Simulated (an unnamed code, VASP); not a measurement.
# SrSiI6 at 2 levels of theory: results, times and hardware

The system is a crystal of composition SrSiI6. A relaxation of cell and atoms at the r²SCAN+rVV10 level (8 atoms, 4×4×4 k mesh) took 2.1 min in the unnamed code, on 4 threads of an Intel Xeon Platinum 8259CL (Cascade Lake).

Starting cell: 8 atoms, space group R-3, edges of 7.419 Å, angles of 108.1°, 41.14 Å³ per atom. Relaxation of cell and atoms, computed with the unnamed code. Settings: plane waves to 500 eV with PAW; a 4×4×4 k mesh; no spin polarisation. r²SCAN+rVV10 took 2.1 min on 4 threads of an Intel Xeon Platinum 8259CL (Cascade Lake). Result: relaxed volume 40.44 Å³/atom, gap 1.04 eV.

The cell is the same as at the start above. Single point with forces and stress, run with VASP 6.6.1. Settings: plane waves to 500 eV with PAW (I, Si, Sr_sv); a 4×4×4 k mesh; no spin polarisation; PBEsol. Result: gap 0.62 eV, pressure 0.1 GPa, largest force 0.016 eV/Å.

The r²SCAN+rVV10 run was launched with `dft run input.yaml --threads 4 --pin off --max-ram 4608MiB --backend cpu --events-out ev --progress --plain --runs-dir out`.

Each time is the wall time of a single run on a host shared with other jobs, which makes it rough. The times of the unnamed code are those of a development build of December 2026. Gaps are read on the k mesh, which can miss the band edges. The results hold for the settings shown, and need not be converged.
